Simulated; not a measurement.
# The cost of calculations on C5H9NO

C5H9NO (SMILES CNC=CC(C)=O) has 16 atoms, and is taken here as neutral and with spin multiplicity 1. A run at the CCSD(T)/def2-SVP level (143 basis functions) finished in 8.5 s, on 4 threads of an Intel Xeon 6975P-C (Granite Rapids). Every run below took under a minute.

Neighbour distances include: C–O 1.22 Å, C–N 1.35 to 1.44 Å, C–C 1.35 to 1.52 Å, N–H 1.01 Å. Single points, computed with an electronic-structure code. Each one ran with 4 threads of an Intel Xeon 6975P-C (Granite Rapids).

| Method | Basis | Energy (hartree) | Correlation energy (hartree) | HOMO–LUMO gap (eV) | Dipole (D) | Wall time | Notes |
| --- | --- | --- | --- | --- | --- | --- | --- |
| LDA | def2-TZVPP (343 functions) | −323.22948 | – | 3.24 | – | 1.3 s |  |
| revPBE-D4 | def2-TZVPP (343 functions) | −325.98155 | – | 3.33 | – | 1.8 s |  |
| B97M-V | def2-TZVPP (343 functions) | −326.01301 | – | 4.03 | – | 6.0 s |  |
| r²SCAN-D4 | def2-TZVPP (343 functions) | −325.85434 | – | 3.78 | 6.36 | 3.5 s | also forces |
| HSE06-D4 | def2-TZVPP (343 functions) | −325.64539 | – | 4.79 | – | 3.1 s |  |
| PBE0-D4 | def2-TZVPP (343 functions) | −325.66380 | – | 5.55 | – | 2.7 s |  |
| r²SCANh-D4 | def2-TZVPP (343 functions) | −325.83698 | – | 4.67 | – | 3.7 s |  |
| B2PLYP | def2-TZVPP (343 functions) | −325.76378 | – | – | – | 6.0 s | 7 frozen orbitals |
| MP2 | def2-TZVPP (343 functions) | −325.26324 | −1.26214 | – | – | 4.6 s | 7 frozen orbitals |
| RPA@PBE | def2-TZVPP (343 functions) | −325.95996 | −2.03566 | – | – | 7.0 s | 7 frozen orbitals |
| CCSD(T) | def2-SVP (143 functions) | −324.75360 | −1.12217 | – | – | 8.5 s | 7 frozen orbitals |
| CCSDT | STO-3G (44 functions) | −320.25960 | −0.47568 | – | – | 16 s | no frozen orbitals; density fitting |

At the same numerical settings on the same kind of machine, B2PLYP/def2-TZVPP took about 4.6 times as long as LDA/def2-TZVPP, MP2/def2-TZVPP about 3.5 times and RPA@PBE/def2-TZVPP about 5.4 times. No ratio to LDA/def2-TZVPP is drawn for r²SCAN-D4/def2-TZVPP, CCSD(T)/def2-SVP or CCSDT/STO-3G, since the runs differ in settings.

The CCSD(T)/def2-SVP run was launched with `dft run in.yaml --threads 4 --pin off --events-out ev --progress --plain --max-ram 11315MiB`.

Each time is the wall time of a single run on a host shared with other jobs, which makes it rough. The times of the program are those of a development build of December 2026. Unless noted, its times include a search for a lower state from other starts. The results hold for the settings shown, and need not be converged.
